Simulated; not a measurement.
# How long does CCSD(T) take for C6H4O3?

C6H4O3 (SMILES O=Cc1cccoc1=O) has 13 atoms, and is taken here as neutral and with spin multiplicity 1. A run at the CCSD(T)/def2-SVP level (146 basis functions) took 48 s, on 4 threads of an Arm Neoverse V1.

Neighbour distances: C–O 1.20 to 1.40 Å, C–C 1.36 to 1.48 Å, C–H 1.09 to 1.11 Å. Single points, run with an electronic-structure code. Each one ran with 4 threads of an Arm Neoverse V1.
- MP2 (def2-TZVPP, 335 functions; 9 frozen orbitals): 13 s; energy −455.88560 hartree, correlation energy −1.60279 hartree
- CCSD(T) (def2-SVP, 146 functions; 9 frozen orbitals): 48 s; energy −455.13988 hartree, correlation energy −1.38423 hartree

No ratio is drawn from the two times, since the runs differ in settings.

Another geometry was used too. Neighbour distances: C–O 1.20 to 1.39 Å, C–C 1.35 to 1.47 Å, C–H 1.08 to 1.10 Å. Single point, computed with an electronic-structure code. Settings: def2-SVP (146 functions); no search from other starts. r²SCAN-D4 took 2.1 s on 4 threads of an Arm Neoverse V1. Result: energy −456.11753 hartree.

The CCSD(T)/def2-SVP run was launched with `dft run input.yaml --threads 4 --pin off --max-ram 7830MiB --events-out events.jsonl --progress --plain --runs-dir runs`.

Each time is the wall time of a single run on a shared host, where other jobs can slow it. The program was a development build of December 2026, and later builds may differ in speed. Unless noted, its times include a search for a lower state from other starts. The results hold for the settings shown, and need not be converged.
